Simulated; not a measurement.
C2H6S2Si: results and run times by method

C2H6S2Si (SMILES C=C([SiH3])SS) has 11 atoms, and is taken here as neutral and with spin multiplicity 1. A run at the CCSD(T)/def2-TZVPP level (272 basis functions) finished in 3.1 min, on 4 threads of an Arm Neoverse V1.

Neighbour distances include: S–S 2.04 Å, C–S 1.76 Å, Si–C 1.88 Å, C–C 1.33 Å. Single points, computed with an electronic-structure code. Hardware for each run: 4 threads of an Arm Neoverse V1.

Method     Basis                       Energy (hartree)  Correlation energy (hartree)  HOMO–LUMO gap (eV)  Dipole (D)  Wall time  Notes
PBE-D4     def2-TZVPP (272 functions)  −1165.14925       –                             3.79                1.03        3.2 s      also forces
r²SCAN-D4  def2-TZVPP (272 functions)  −1165.61123       –                             4.20                1.12        6.0 s      also forces
B3LYP-D4   def2-TZVPP (272 functions)  −1165.81815       –                             5.43                1.07        6.5 s      also forces
PBE0-D4    def2-TZVPP (272 functions)  −1165.24948       –                             5.87                –           4.4 s
ωB97X-V    def2-TZVPP (272 functions)  −1165.54757       –                             10.32               –           10 s
B2PLYP     def2-TZVPP (272 functions)  −1165.28727       –                             –                   –           7.5 s      17 frozen orbitals
MP2        def2-QZVPP (504 functions)  −1164.16099       −0.86510                      –                   –           35 s       17 frozen orbitals
CCSD(T)    def2-TZVPP (272 functions)  −1164.16850       −0.90772                      –                   –           3.1 min    17 frozen orbitals

With matching settings and hardware, r²SCAN-D4/def2-TZVPP took about 1.9 times as long as PBE-D4/def2-TZVPP, and B3LYP-D4/def2-TZVPP about 2.1 times. No ratio to PBE-D4/def2-TZVPP is drawn for the other higher levels, since the runs differ in settings.

The CCSD(T)/def2-TZVPP run was launched with:
    dft run in.yaml --threads 4 --pin off --events-out ev --progress --plain --max-ram 10444MiB

Each time is the wall time of a single run on a host shared with other jobs, which makes it rough. The times of the program are those of a development build of December 2026. Unless noted, its times include a search for a lower state from other starts. Results belong to these settings; their convergence is not shown here.
